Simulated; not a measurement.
# The cost of calculations on C4H6ClFGe

C4H6ClFGe (SMILES F[CH]1C=C[CH2][GeH]1[Cl]) has 13 atoms, and is taken here as neutral and with spin multiplicity 1. A run at the CCSD(T)/def2-SVP level (150 basis functions) finished in 40 s, on 4 threads of an Arm Neoverse V1. Every run below took under a minute.

Neighbour distances include: Ge–Cl 2.16 Å, Ge–C 1.96 to 1.99 Å, C–F 1.39 Å, C–C 1.35 to 1.51 Å. Single points, computed with an electronic-structure code. Each one ran with 4 threads of an Arm Neoverse V1.

| Method | Basis | Energy (hartree) | Correlation energy (hartree) | Wall time | Notes |
| --- | --- | --- | --- | --- | --- |
| MP2 | def2-TZVPP (329 functions) | −2790.73825 | −1.33719 | 11 s | 19 frozen orbitals |
| CCSD(T) | def2-SVP (150 functions) | −2789.83832 | −1.15732 | 40 s | 19 frozen orbitals |

No ratio is drawn from the two times, since the runs differ in settings.

Another geometry was used too. Neighbour distances include: Ge–Cl 2.10 Å, Ge–C 2.01 to 2.03 Å, C–F 1.39 Å, C–C 1.33 to 1.50 Å. Single point, run with an electronic-structure code. Settings: def2-SVP (150 functions); no search from other starts. r²SCAN-D4 took 2.5 s on 4 threads of an Arm Neoverse V1. Result: energy −2792.32868 hartree.

The CCSD(T)/def2-SVP run was launched with `dft run input.yaml --threads 4 --pin off --max-ram 7830MiB --events-out events.jsonl --progress --plain --runs-dir runs`.

Times are wall-clock times, each measured once on a shared host, where other jobs can slow it. The program was a development build of December 2026, and later builds may differ in speed. Unless noted, its times include a search for a lower state from other starts. Results belong to these settings; their convergence is not shown here.
